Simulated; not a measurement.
# How long does CCSD(T) take for C4H10AlNSi?

C4H10AlNSi (SMILES [AlH2][N]1C=C[SiH2]CC1) has 17 atoms, and is taken here as neutral and with spin multiplicity 1. A run at the CCSD(T)/def2-SVP level (156 basis functions) finished in 11 s, on 4 threads of an Intel Xeon 6975P-C (Granite Rapids).

Neighbour distances include: Si–C 1.85 to 1.89 Å, Al–N 1.81 Å, C–N 1.39 to 1.47 Å, C–C 1.36 to 1.53 Å. Single points, computed with an electronic-structure code. Hardware for each run: 4 threads of an Intel Xeon 6975P-C (Granite Rapids).

| Method | Basis | Energy (hartree) | Correlation energy (hartree) | Wall time | Notes |
| --- | --- | --- | --- | --- | --- |
| MP2 | def2-TZVPP (379 functions) | −743.76900 | −1.07221 | 7.8 s | 15 frozen orbitals |
| CCSD(T) | def2-SVP (156 functions) | −743.25994 | −0.98141 | 11 s | 15 frozen orbitals |

No cost ratio is given, since the runs differ in settings.

Another geometry was used too. Neighbour distances include: Si–C 1.86 to 1.91 Å, Al–N 1.81 Å, C–N 1.38 to 1.46 Å, C–C 1.34 to 1.52 Å. Single point, run with an electronic-structure code. Settings: def2-SVP (156 functions); no search from other starts. r²SCAN-D4 took 1.4 s on 4 threads of an Intel Xeon 6975P-C (Granite Rapids). Result: energy −744.61694 hartree.

The CCSD(T)/def2-SVP run was launched with `dft run input.yaml --threads 4 --pin off --max-ram 7830MiB --events-out events.jsonl --progress --plain --runs-dir runs`.

Times are wall-clock times, each measured once on a host shared with other jobs, which makes it rough. The times of the program are those of a development build of December 2026. Unless noted, its times include a search for a lower state from other starts. Results belong to these settings; their convergence is not shown here.
